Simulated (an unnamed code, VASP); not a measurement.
# Ca2PdS3 at 2 levels of theory: results, times and hardware

The system is a crystal of composition Ca2PdS3. A relaxation of cell and atoms at the r²SCAN+rVV10 level (6 atoms, 6×6×6 k mesh) finished in 57 min in VASP, with 1 MPI rank on an Intel Xeon.

Starting cell: 6 atoms, space group R-3m, edges of 5.067 Å, angles of 79.7°, 20.76 Å³ per atom. Relaxation of cell and atoms, run with VASP 6.6.1. Settings: plane waves to 550 eV with PAW (Ca_sv, Pd, S); a 6×6×6 k mesh; no spin polarisation. r²SCAN+rVV10 took 57 min with 1 MPI rank on an Intel Xeon. Result: relaxed volume 21.54 Å³/atom, no gap.

The time of r²SCAN+rVV10 includes a first relaxation with PBE, which took 13 min.

Starting cell: 6 atoms, space group P1, edges of 5.075, 5.094 and 5.141 Å, angles of 80°, 79.4° and 79.8°, 21.20 Å³ per atom. Relaxation of cell and atoms, computed with the unnamed code. Settings: plane waves to 420 eV with PAW; a 4×4×4 k mesh; no spin polarisation; PBEsol. Result: relaxed volume 21.68 Å³/atom, gap 0.07 eV.

Each step of the r²SCAN+rVV10 run was launched with `mpirun -np 1 vasp_std > vasp.out`.

Times are wall-clock times, each measured once on a host shared with other jobs, which makes it rough. Gaps are read on the k mesh, which can miss the band edges. The results hold for the settings shown, and need not be converged.
